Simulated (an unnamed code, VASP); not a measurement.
# CeO2 at 2 levels of theory: results, times and hardware

The system is a periodic cell of composition CeO2. A relaxation of the atoms at the r²SCAN level (24 atoms, 2×2×2 k mesh) needed 76 s in the unnamed code, on 8 threads of an Intel Xeon at 2.7 GHz.

Starting cell: 24 atoms, space group P1, edges of 7.690 Å, angles of 60°, 13.40 Å³ per atom. Relaxation of the atoms, run with the unnamed code. Settings: plane waves to 500 eV with PAW; a 2×2×2 k mesh; no spin polarisation. r²SCAN took 76 s on 8 threads of an Intel Xeon at 2.7 GHz. Result: gap 2.20 eV.

Another cell: 24 atoms, space group Fm-3m, edges of 7.761 Å, angles of 60°, 13.77 Å³ per atom. Single point, run with VASP 6.6.1. Settings: plane waves to 600 eV with PAW (Ce, O); a 2×2×2 k mesh; no spin polarisation; PBE+U (U = 4.5 eV on Ce, 5 eV on O). Result: gap 2.25 eV, pressure −0.7 GPa.

The r²SCAN run was launched with `dft run input.yaml --threads 8 --pin off --max-ram 14336MiB --backend cpu --events-out ev --progress --plain --runs-dir out`.

Times are wall-clock times, each measured once on a host shared with other jobs, which makes it rough. The unnamed code was a development build of December 2026, and later builds may differ in speed. Gaps are read on the k mesh, which can miss the band edges. Results belong to these settings; their convergence is not shown here.
